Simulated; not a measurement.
# What HF and r²SCAN cost for AlSnSiH4

AlSnSiH4 (SMILES [AlH2-]1[SiH][SnH+]1) has 7 atoms, and is taken here as neutral and with spin multiplicity 2. A run at the r²SCAN-D4/def2-SVP level (82 basis functions) needed 5.4 s, on 1 thread of an Intel Xeon Platinum 8488C (Sapphire Rapids). Every run below took under ten seconds.

Neighbour distances include: Sn–Si 2.53 Å, Al–Sn 2.84 Å, Al–Si 2.47 Å, Sn–H 1.80 Å. Single points, run with an electronic-structure code. Settings: unrestricted. Each run used 1 thread of an Intel Xeon Platinum 8488C (Sapphire Rapids).
- r²SCAN-D4 (def2-SVP, 82 functions; no search from other starts; core potential): 5.4 s; energy −748.39450 hartree
- HF (STO-3G, 49 functions): 4.8 s; energy −6490.10029 hartree

No cost ratio is given, since the runs differ in settings. ⟨S²⟩ of the unrestricted determinant reaches 1.08, against 0.75 for a pure spin state.

The r²SCAN-D4/def2-SVP run was launched with `dft run input.yaml --threads 1 --pin off --max-ram 2610MiB --events-out events.jsonl --progress --plain --runs-dir runs`.

Each time is the wall time of a single run on a host shared with other jobs, which makes it rough. The times of the program are those of a development build of December 2026. Unless noted, its times include a search for a lower state from other starts. Results belong to these settings; their convergence is not shown here.
